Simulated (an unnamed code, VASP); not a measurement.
Timings for InSi63H: HSE06

The system is a supercell of composition InSi63H with a charge of −1 per cell. A run at the HSE06 level (65 atoms, 1×1×1 shifted k mesh) took 96 s in the unnamed code, on one NVIDIA H100 GPU and 2 threads of an AMD EPYC 7R13 (Zen 3).

Cell: 65 atoms, edges of 10.866 Å, angles of 90°, 19.74 Å³ per atom. Single point with forces, populations and analysis of states, computed with the unnamed code. Settings: plane waves to 420 eV with PAW; a 1×1×1 shifted k mesh; spin-polarised; symmetry off. HSE06 took 96 s on one NVIDIA H100 GPU and 2 threads of an AMD EPYC 7R13 (Zen 3). Result: largest force 0.308 eV/Å.

At one k point in this cell, the results of HSE06 may be off.

The cell is the same as above. Single point with forces, stress and populations, run with VASP 6.6.1. Settings: plane waves to 400 eV with PAW (H, In_d, Si); a 1×1×1 shifted k mesh; spin-polarised; symmetry off; PBEsol. Result: largest force 0.056 eV/Å.

The HSE06 run was launched with:
    dft run in.yaml --threads 2 --pin off --max-ram 30400MiB --runs-dir r --events-out ev --progress --plain --backend cuda --devices 0, --max-vram 18GiB

Each time is the wall time of a single run on a shared host, where other jobs can slow it. Other jobs may have used the GPU too. The unnamed code was a development build of December 2026, and later builds may differ in speed. With spin, its times can include a search for a lower state. Results belong to these settings; their convergence is not shown here.
